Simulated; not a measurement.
The cost of calculations on Ti36AgO72

The system is a supercell of composition Ti36AgO72. A run at the r²SCAN level (109 atoms, 1×1×1 k mesh) took 17 s, on one NVIDIA H100 GPU and 4 threads of an AMD EPYC 7R13 (Zen 3). Every run below took under a minute.

Cell: 109 atoms, edges of 11.396, 11.396 and 11.091 Å, angles of 110°, 110° and 90°, 11.56 Å³ per atom. Single points with forces, computed with an electronic-structure code. Settings: spin-polarised; total moment held. Each one ran with one NVIDIA H100 GPU and 4 threads of an AMD EPYC 7R13 (Zen 3).

Method  Basis                         k mesh         Gap (eV)  Largest force (eV/Å)  Net moment (μB)  Wall time  Notes
PBE     PAW (an earlier set), 420 eV  2×2×2 shifted  0.03      0.094                 1.00             38 s       started from an earlier run; also populations, field gradients and analysis of states
r²SCAN  PAW (an earlier set), 500 eV  1×1×1          0.11      0.213                 1.00             17 s

No ratio is drawn from the two times, since the runs differ in settings.

Each time is the wall time of a single run on a host shared with other jobs, which makes it rough. Other jobs may have used the GPU too. The program was a development build of December 2026, and later builds may differ in speed. With spin, its times can include a search for a lower state. Gaps lie between the cell's highest filled and lowest empty level on the k mesh. Some runs may not have reached the lowest state. Results belong to these settings; their convergence is not shown here.
